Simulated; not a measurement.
# Timings for C15H21CrO9: PBE, PBE0 and more

C15H21CrO9 has 46 atoms, and is taken here with a charge of +1 and with spin multiplicity 3, which need not be its ground state. A run at the PBE0-D4/def2-TZVP level (915 basis functions) took 40 s, on one NVIDIA H100 GPU and 2 threads of an AMD EPYC 7R13 (Zen 3). Every run below took under a minute.

Neighbour distances: Cr–O 1.94 to 1.99 Å, C–O 1.27 to 1.43 Å, C–C 1.40 to 1.51 Å, C–H 1.10 to 1.11 Å. Single points, computed with an electronic-structure code. Settings: def2-TZVP (915 functions); unrestricted; no search from other starts; density fitting. Hardware for each run: one NVIDIA H100 GPU and 2 threads of an AMD EPYC 7R13 (Zen 3).

| Method | Energy (hartree) | Wall time | Notes |
| --- | --- | --- | --- |
| PBE-D4 | −2304.60107 | 31 s | started from an earlier run |
| revPBE-D4 | −2305.89588 | 26 s | started from an earlier run |
| B97M-V | −2305.80353 | 31 s | started from an earlier run |
| r²SCAN-D4 | −2305.57062 | 28 s | started from an earlier run |
| PBE0-D4 | −2304.60264 | 40 s |  |
| r²SCAN0-D4 | −2305.32153 | 37 s | started from an earlier run |

No ratio to PBE-D4 is drawn for the higher levels, because of different settings or a start from an earlier run. ⟨S²⟩ of the unrestricted determinant reaches 2.93, against 2.00 for a pure spin state.

The PBE0-D4 run was launched with `dft run in.yaml --threads 2 --pin off --events-out ev --progress --plain --max-ram 32768MiB --backend cuda --devices 0, --max-vram 18GiB`.

Times are wall-clock times, each measured once on a host shared with other jobs, which makes it rough. Other jobs may have used the GPU too. The program was a development build of December 2026, and later builds may differ in speed. The results hold for the settings shown, and need not be converged.
